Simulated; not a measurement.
# Timings for C3H6BF: ωB97 and PBE0

C3H6BF has 11 atoms, and is taken here with a charge of +1 and with spin multiplicity 2. A run at the PBE0/def2-TZVPD level (242 basis functions) needed 18 s, on 2 threads of an Intel Xeon 6975P-C (Granite Rapids). Every run below took under a minute.

Neighbour distances include: C–F 1.38 Å, C–C 1.48 to 1.52 Å, B–C 1.52 Å, C–H 1.08 Å. Single point, computed with an electronic-structure code. Settings: x2c-TZVPPall (239 functions); restricted open-shell. ωB97 took 26 s on 4 threads of an Arm Neoverse V2. Result: energy −242.37410 hartree.

Another geometry was used too. Neighbour distances include: C–F 1.38 Å, C–C 1.48 to 1.53 Å, B–C 1.53 Å, C–H 1.09 Å. Single point, computed with an electronic-structure code. Settings: def2-TZVPD (242 functions); unrestricted. PBE0 took 18 s on 2 threads of an Intel Xeon 6975P-C (Granite Rapids). Result: energy −241.99509 hartree.

The PBE0/def2-TZVPD run was launched with `dft run input.yaml --threads 2 --pin off --max-ram 5220MiB --events-out events.jsonl --progress --plain --runs-dir runs`.

Each time is the wall time of a single run on a host shared with other jobs, which makes it rough. The program was a development build of December 2026, and later builds may differ in speed. Unless noted, its times include a search for a lower state from other starts. Results belong to these settings; their convergence is not shown here.
